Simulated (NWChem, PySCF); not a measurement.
# The cost of calculations on B2H3OBr

B2H3OBr (SMILES BOBBr) has 7 atoms, and is taken here as neutral and with spin multiplicity 1. A run at the PBE0/def2-SVP level (89 basis functions) finished in 29 s in NWChem, on 1 thread of an Intel Xeon Platinum 8488C (Sapphire Rapids).

Neighbour distances: B–Br 1.90 Å, B–O 1.29 to 1.30 Å, B–H 1.18 Å. Single points, computed with NWChem 7.3.0.
- HF (3-21G, 55 functions; also forces): 5.4 s on 1 thread of an Intel Xeon 6975P-C (Granite Rapids); energy −2685.43241 hartree, HOMO–LUMO gap 14.24 eV, dipole 1.62 D
- B3LYP (6-31G*; Cartesian functions; also forces): 40 s on 1 thread of an Intel Xeon 6975P-C (Granite Rapids); energy −2700.71971 hartree
- PBE0 (def2-SVP, 89 functions; also forces): 29 s on 1 thread of an Intel Xeon Platinum 8488C (Sapphire Rapids); energy −2700.12151 hartree, HOMO–LUMO gap 7.42 eV, dipole 1.02 D
- r²SCAN50 (aug-cc-pVDZ, 132 functions; density fitting with weigend coulomb fitting): 60 s on 1 thread of an Intel Xeon 6975P-C (Granite Rapids); energy −2700.85028 hartree, HOMO–LUMO gap 9.74 eV, dipole 1.30 D

No ratio to HF/3-21G is drawn for B3LYP/6-31G*, PBE0/def2-SVP or r²SCAN50/aug-cc-pVDZ, since the runs differ in hardware or settings.

Neighbour distances: B–Br 1.90 Å, B–O 1.29 to 1.30 Å, B–H 1.18 Å. NMR calculation, computed with PySCF 2.14.0 (with in-house routines). Settings: pcSseg-1 (107 functions); density fitting; HCTH407. Result: mean H shielding 26.06 ppm, HOMO–LUMO gap 5.15 eV.

The PBE0/def2-SVP run was launched with `python run.py`.

Each time is the wall time of a single run on a host shared with other jobs, which makes it rough. Results belong to these settings; their convergence is not shown here.
